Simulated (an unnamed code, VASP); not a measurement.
# Cu2Ge: results and run times by method

The system is a crystal of composition Cu2Ge.

Starting cell: 3 atoms, space group Fm-3m, edges of 4.024 Å, angles of 60°, 15.36 Å³ per atom. Relaxations of cell and atoms, computed with the unnamed code. Further output: fields on a grid. Settings: plane waves to 420 eV with PAW; an 8×8×8 k mesh; no spin polarisation. Hardware for each run: 2 threads of an Arm Neoverse V2.

| Method | Relaxed volume (Å³/atom) | Gap (eV) | Wall time |
| --- | --- | --- | --- |
| BLYP | 16.40 | none | 8.0 s |
| PBE | 15.35 | none | 4.1 s |

No ratio is drawn from the two times, because of possibly different numbers of steps.

The cell is the same as at the start above. Single point with bands on a path, computed with VASP 6.6.1. Settings: plane waves to 520 eV with PAW (Cu, Ge_d); a 6×6×6 k mesh; no spin polarisation; r²SCAN. Result: no gap, pressure −3.3 GPa.

The r²SCAN run was launched with `mpirun -np 1 vasp_std > vasp.out`.

Each time is the wall time of a single run on a shared host, where other jobs can slow it. The unnamed code was a development build of December 2026, and later builds may differ in speed. The results hold for the settings shown, and need not be converged.
